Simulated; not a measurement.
How long does RPA@PBE take for Sb2As?

Sb2As has 3 atoms, and is taken here with a charge of +1 and with spin multiplicity 3, which need not be its ground state. A run at the RPA@PBE/def2-TZVP level (148 basis functions) needed 12 s, on 4 threads of an Intel Xeon at 2.5 GHz, building on an earlier run.

Neighbour distances: Sb–Sb 3.19 Å, Sb–As 2.50 Å. Single points, run with an electronic-structure code. Settings: def2-TZVP (148 functions); unrestricted; no search from other starts; core potential; started from an earlier run. Each run used 4 threads of an Intel Xeon at 2.5 GHz.

Method      Energy (hartree)  Correlation energy (hartree)  Wall time  Notes
LDA         −2712.13652       –                             3.7 s
PBE-D4      −2715.81789       –                             6.6 s
B97M-V      −2715.71655       –                             17 s
r²SCAN-D4   −2716.32503       –                             11 s
HF          −2712.52753       –                             9.0 s
HSE06-D4    −2715.88964       –                             11 s
PBE0-D4     −2715.88974       –                             15 s
r²SCAN0-D4  −2716.24589       –                             18 s
MP2         −2713.37826       −0.85073                      11 s       17 frozen orbitals
RPA@PBE     −2713.67584       −1.22175                      12 s       17 frozen orbitals

No ratio to PBE-D4 is drawn for the higher levels, because of a start from an earlier run. ⟨S²⟩ of the unrestricted determinant reaches 2.68, against 2.00 for a pure spin state.

The RPA@PBE run was launched with:
    dft run in.yaml --threads 4 --pin off --events-out ev --progress --plain --max-ram 3916MiB

Each time is the wall time of a single run on a shared host, where other jobs can slow it. The times of the program are those of a development build of December 2026. Results belong to these settings; their convergence is not shown here.
